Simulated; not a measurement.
# In13P13H30 at 2 levels of theory: results, times and hardware

In13P13H30 has 56 atoms, and is taken here as neutral and with spin multiplicity 3, which need not be its ground state. A run at the PBE0-D4/def2-TZVP level (1311 basis functions) needed 66 s, on one NVIDIA H100 GPU and 11 threads of an AMD EPYC 7R13 (Zen 3).

Neighbour distances: In–P 2.52 to 2.65 Å, In–H 1.74 Å, P–H 1.43 to 1.44 Å. Single points, computed with an electronic-structure code. Settings: def2-TZVP (1311 functions); unrestricted; no search from other starts; density fitting; core potential. Each run used one NVIDIA H100 GPU and 11 threads of an AMD EPYC 7R13 (Zen 3).
- PBE-D4 (started from an earlier run): 36 s; energy −6926.07264 hartree
- PBE0-D4: 66 s; energy −6926.45683 hartree

No ratio is drawn from the two times, since the runs differ in settings.

The PBE0-D4 run was launched with `dft run in.yaml --threads 11 --pin off --events-out ev --progress --plain --max-ram 174080MiB --backend cuda --devices 0, --max-vram 75GiB`.

Each time is the wall time of a single run on a shared host, where other jobs can slow it. The program was a development build of December 2026, and later builds may differ in speed. The results hold for the settings shown, and need not be converged.
